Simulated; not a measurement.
# The cost of calculations on SiP2

SiP2 has 3 atoms, and is taken here with a charge of +1 and with spin multiplicity 2. A run at the BCCD(T)/def2-SVP level (54 basis functions) finished in 18 s, on 1 thread of an Arm Neoverse V1. Every run below took under a minute.

Neighbour distances: P–P 2.05 Å, Si–P 2.22 Å. Single points, computed with an electronic-structure code.

| Method | Basis | Energy (hartree) | Correlation energy (hartree) | Wall time | Hardware | Notes |
| --- | --- | --- | --- | --- | --- | --- |
| PBE | cc-pVTZ (102 functions) | −971.44241 | – | 24 s | 1 × NVIDIA H100 + 2 threads, AMD EPYC 7R13 (Zen 3) | unrestricted |
| r²SCAN | cc-pVTZ (102 functions) | −971.81434 | – | 16 s | 1 × NVIDIA H100 + 2 threads, AMD EPYC 7R13 (Zen 3) | unrestricted |
| HF | cc-pVTZ (102 functions) | −970.13289 | – | 22 s | 1 thread, AMD EPYC 7R13 (Zen 3) | unrestricted |
| B3LYP | cc-pVTZ (102 functions) | −971.94422 | – | 14 s | 1 × NVIDIA H100 + 2 threads, AMD EPYC 7R13 (Zen 3) | unrestricted |
| PBE0 | cc-pVTZ (102 functions) | −971.51568 | – | 25 s | 1 × NVIDIA H100 + 2 threads, AMD EPYC 7R13 (Zen 3) | unrestricted |
| ωB97M-V | cc-pVTZ (102 functions) | −971.84605 | – | 16 s | 1 × NVIDIA H100 + 2 threads, AMD EPYC 7R13 (Zen 3) | unrestricted |
| B2PLYP | cc-pVTZ (102 functions) | −971.53578 | – | 18 s | 1 × NVIDIA H100 + 2 threads, AMD EPYC 7R13 (Zen 3) | 15 frozen orbitals; unrestricted |
| MP2 | cc-pVDZ (54 functions) | −970.36431 | −0.27168 | 5.5 s | 1 thread, Arm Neoverse V1 | 15 frozen orbitals; unrestricted |
| RPA@PBE | cc-pVTZ (102 functions) | −970.70775 | −0.60808 | 32 s | 1 × NVIDIA H100 + 2 threads, AMD EPYC 7R13 (Zen 3) | 15 frozen orbitals; unrestricted |
| BCCD(T) | def2-SVP (54 functions) | −970.10248 | −0.33629 | 18 s | 1 thread, Arm Neoverse V1 | 15 frozen orbitals; restricted open-shell |

No ratio to PBE/cc-pVTZ is drawn for the higher levels, because of different hardware or settings or searches for a lower state. ⟨S²⟩ of the unrestricted determinant reaches 0.91, against 0.75 for a pure spin state.

The BCCD(T)/def2-SVP run was launched with `dft run in.yaml --threads 1 --pin off --events-out ev --progress --plain --max-ram 2393MiB`.

Each time is the wall time of a single run on a host shared with other jobs, which makes it rough. Other jobs may have used the GPU too. The times of the program are those of a development build of December 2026. Unless noted, its times include a search for a lower state from other starts. The results hold for the settings shown, and need not be converged.
